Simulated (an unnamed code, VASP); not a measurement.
# ZrPt at 2 levels of theory: results, times and hardware

The system is a crystal of composition ZrPt. A relaxation of cell and atoms at the r²SCAN level (2 atoms, 14×14×14 k mesh) took 5.5 min in the unnamed code, on 1 thread of an Arm Neoverse V1.

Starting cell: 2 atoms, space group R-3m, edges of 5.202 Å, angles of 33.6°, 19.15 Å³ per atom. Relaxation of cell and atoms, computed with the unnamed code. Settings: plane waves to 500 eV with PAW; a 14×14×14 k mesh; no spin polarisation. r²SCAN took 5.5 min on 1 thread of an Arm Neoverse V1. Result: relaxed volume 20.49 Å³/atom, no gap.

Another cell: 2 atoms, space group R-3m, edges of 4.056 Å, angles of 54.8°, 20.76 Å³ per atom. Single point with forces, stress and fields on a grid, computed with VASP 6.6.1. Settings: plane waves to 520 eV with PAW (Pt, Zr_sv); an 18×18×18 k mesh; no spin polarisation; PBE. Result: no gap, pressure −0.1 GPa.

The r²SCAN run was launched with `dft run input.yaml --threads 1 --pin off --max-ram 2048MiB --backend cpu --events-out ev --progress --plain --runs-dir out`.

Each time is the wall time of a single run on a host shared with other jobs, which makes it rough. The unnamed code was a development build of December 2026, and later builds may differ in speed. Results belong to these settings; their convergence is not shown here.
